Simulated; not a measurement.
# How long does CCSD(T) take for C5H7FSi?

C5H7FSi (SMILES FC1=C([SiH3])CC=C1) has 14 atoms, and is taken here as neutral and with spin multiplicity 1. A run at the CCSD(T)/def2-SVP level (137 basis functions) took 82 s, on 2 threads of an AMD EPYC (Zen 3).

Neighbour distances include: Si–C 1.86 Å, C–F 1.33 Å, C–C 1.35 to 1.52 Å, Si–H 1.49 Å. Single points, computed with an electronic-structure code. Each run used 2 threads of an AMD EPYC (Zen 3).

| Method | Basis | Energy (hartree) | Correlation energy (hartree) | Wall time | Notes |
| --- | --- | --- | --- | --- | --- |
| MP2 | def2-TZVPP (326 functions) | −583.03508 | −1.16626 | 43 s | 11 frozen orbitals |
| CCSD(T) | def2-SVP (137 functions) | −582.46295 | −1.03223 | 82 s | 11 frozen orbitals |

No cost ratio is given, since the runs differ in settings.

Another geometry was used too. Neighbour distances include: Si–C 1.87 Å, C–F 1.34 Å, C–C 1.34 to 1.50 Å, Si–H 1.46 to 1.47 Å. Single point, run with an electronic-structure code. Settings: def2-SVP (137 functions); no search from other starts. r²SCAN-D4 took 6.9 s on 2 threads of an AMD EPYC (Zen 3). Result: energy −583.54070 hartree, HOMO–LUMO gap 4.01 eV.

The CCSD(T)/def2-SVP run was launched with `dft run input.yaml --threads 2 --pin off --max-ram 5220MiB --events-out events.jsonl --progress --plain --runs-dir runs`.

Each time is the wall time of a single run on a shared host, where other jobs can slow it. The program was a development build of December 2026, and later builds may differ in speed. Unless noted, its times include a search for a lower state from other starts. The results hold for the settings shown, and need not be converged.
